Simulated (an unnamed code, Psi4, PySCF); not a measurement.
# Timings for SnCl4: PBE, CCSD(T) and more

SnCl4 (SMILES [Cl][Sn]([Cl])([Cl])[Cl]) has 5 atoms, and is taken here as neutral and with spin multiplicity 1. A run at the CCSD(T)/def2-TZVPPD level (260 basis functions) took 11 s in the unnamed code, on one NVIDIA H100 GPU and 2 threads of an AMD EPYC 7R13 (Zen 3).

Neighbour distances: Sn–Cl 2.29 Å. Single points, run with the unnamed code. Settings: core potential.

| Method | Basis | Energy (hartree) | Correlation energy (hartree) | HOMO–LUMO gap (eV) | Wall time | Hardware | Notes |
| --- | --- | --- | --- | --- | --- | --- | --- |
| BLYP | def2-SVP (98 functions) | −2054.60744 | – | 4.09 | 9.6 s | 1 thread, Arm Neoverse V1 |  |
| PBE | def2-SVP (98 functions) | −2053.93004 | – | 4.18 | 9.6 s | 1 thread, Arm Neoverse V1 |  |
| r²SCAN | def2-SVP (98 functions) | −2054.66143 | – | 4.71 | 23 s | 1 thread, Arm Neoverse V1 |  |
| HF | def2-SVP (98 functions) | −2050.94866 | – | 13.91 | 4.5 s | 1 thread, Arm Neoverse V1 |  |
| B3LYP | def2-SVP (98 functions) | −2054.80801 | – | 5.95 | 13 s | 1 thread, Arm Neoverse V1 |  |
| HSE06 | def2-SVP (98 functions) | −2054.06180 | – | 5.76 | 14 s | 1 thread, Arm Neoverse V1 |  |
| PBE0 | def2-SVP (98 functions) | −2054.09380 | – | 6.53 | 13 s | 1 thread, Arm Neoverse V1 |  |
| PBE-QIDH | def2-SVP (98 functions) | −2053.41189 | – | – | 21 s | 1 thread, Arm Neoverse V1 | 24 frozen orbitals |
| MP2 | def2-SVP (98 functions) | −2051.57176 | −0.62309 | – | 5.7 s | 1 thread, Arm Neoverse V1 | 24 frozen orbitals |
| RPA@PBE0 | def2-SVP (98 functions) | −2051.82154 | −0.90095 | – | 21 s | 1 thread, Arm Neoverse V1 | 24 frozen orbitals |
| CCSD(T) | def2-SVP (98 functions) | −2051.63476 | −0.68610 | – | 36 s | 1 thread, Arm Neoverse V1 | 24 frozen orbitals |
| CCSD(T) | def2-TZVPPD (260 functions) | −2052.75578 | −1.15812 | – | 11 s | 1 × NVIDIA H100 + 2 threads, AMD EPYC 7R13 (Zen 3) | 24 frozen orbitals |

On like hardware and at like settings, PBE0/def2-SVP took about 1.3 times as long as PBE/def2-SVP, PBE-QIDH/def2-SVP about 2.2 times and RPA@PBE0/def2-SVP about 2.2 times. No ratio to PBE/def2-SVP is drawn for MP2/def2-SVP, CCSD(T)/def2-SVP or CCSD(T)/def2-TZVPPD, because of different hardware or settings or possibly different loads on the hosts. MP2/def2-SVP gives 91 % of the correlation energy of CCSD(T)/def2-SVP.

The geometry is the same as above. Single points, run with Psi4 1.11. Settings: def2-SVP (98 functions); core potential.

| Method | Energy (hartree) | Correlation energy (hartree) | HOMO–LUMO gap (eV) | Hardware | Notes |
| --- | --- | --- | --- | --- | --- |
| PBE | −2053.93004 | – | 4.18 | 1 thread, Intel Xeon 6975P-C (Granite Rapids) |  |
| r²SCAN | −2054.66125 | – | 4.71 | 1 thread, Intel Xeon 6975P-C (Granite Rapids) | also forces |
| HF | −2050.94866 | – | 13.91 | 1 thread, AMD EPYC 7R43 (Zen 3) | also forces |
| B3LYP | −2054.80801 | – | 5.95 | 1 thread, Intel Xeon 6975P-C (Granite Rapids) | also forces |
| B2PLYP | −2053.82650 | – | – | 1 thread, Intel Xeon 6975P-C (Granite Rapids) | 24 frozen orbitals; density fitting for correlation |
| MP2 | −2051.57175 | −0.62309 | – | 1 thread, AMD EPYC 7R43 (Zen 3) | 24 frozen orbitals |
| MP3 | −2051.61735 | −0.66868 | – | 1 thread, Intel Xeon 6975P-C (Granite Rapids) | 24 frozen orbitals |
| CCSD(T) | −2051.63476 | −0.68610 | – | 1 thread, Intel Xeon 6975P-C (Granite Rapids) | 24 frozen orbitals |

No ratio to PBE is drawn for the higher levels, since the runs differ in hardware or settings. MP2 gives 91 % of the correlation energy of CCSD(T).

Neighbour distances: Sn–Cl 2.29 Å. Single points, computed with PySCF 2.14.0. Settings: density fitting; core potential. Hardware for each run: 1 thread of an Intel Xeon at 2.3 GHz.

| Method | Basis | Energy (hartree) | Correlation energy (hartree) | HOMO–LUMO gap (eV) | Notes |
| --- | --- | --- | --- | --- | --- |
| PBE-D4 | def2-TZVPP (218 functions) | −2054.59717 | – | 4.24 |  |
| r²SCAN-D4 | def2-TZVPP (218 functions) | −2055.30817 | – | 4.79 |  |
| ωB97M-V | def2-TZVPP (218 functions) | −2055.21191 | – | 10.93 |  |
| B2PLYP | def2-TZVPP (218 functions) | −2054.61521 | – | – | 24 frozen orbitals |
| MP2 | def2-TZVPP (218 functions) | −2052.65155 | −1.05560 | – | 24 frozen orbitals |
| CCSD(T) | def2-SVP (98 functions) | −2051.63597 | −0.68749 | – | 24 frozen orbitals |

Neighbour distances at the start: Sn–Cl 2.35 Å. Geometry optimisation, run with the unnamed code. Settings: def2-TZVP (198 functions); core potential. PBE0-D4 took 7.0 s on one NVIDIA H100 GPU and 2 threads of an AMD EPYC 7R13 (Zen 3). Result: energy −2054.75226 hartree.

The CCSD(T)/def2-TZVPPD run was launched with `dft run in.yaml --threads 2 --pin off --events-out ev --progress --plain --max-ram 20480MiB --backend cuda --devices 0, --max-vram 18GiB`.

Each time is the wall time of a single run on a host shared with other jobs, which makes it rough. Other jobs may have used the GPU too. The times of the unnamed code are those of a development build of December 2026. Unless noted, its times include a search for a lower state from other starts. Results belong to these settings; their convergence is not shown here.
